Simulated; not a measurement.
# CAlOSi: results and run times by method

CAlOSi has 4 atoms, and is taken here with a charge of +1 and with spin multiplicity 3, which need not be its ground state. A run at the r²SCAN-D4/def2-SVP level (64 basis functions) needed 3.6 s, on 1 thread of an AMD EPYC 7R43 (Zen 3). Every run below took under ten seconds.

Neighbour distances: Al–Si 2.42 Å, Si–C 1.89 Å, Al–C 2.40 Å, C–O 1.15 Å. Single points, run with an electronic-structure code. Settings: unrestricted. Each run used 1 thread of an AMD EPYC 7R43 (Zen 3).
- r²SCAN-D4 (def2-SVP, 64 functions; no search from other starts): 3.6 s; energy −644.52879 hartree
- HF (STO-3G, 28 functions): 0.73 s; energy −635.63097 hartree

No cost ratio is given, since the runs differ in settings.

The r²SCAN-D4/def2-SVP run was launched with `dft run input.yaml --threads 1 --pin off --max-ram 2610MiB --events-out events.jsonl --progress --plain --runs-dir runs`.

Each time is the wall time of a single run on a shared host, where other jobs can slow it. The times of the program are those of a development build of December 2026. Unless noted, its times include a search for a lower state from other starts. Results belong to these settings; their convergence is not shown here.
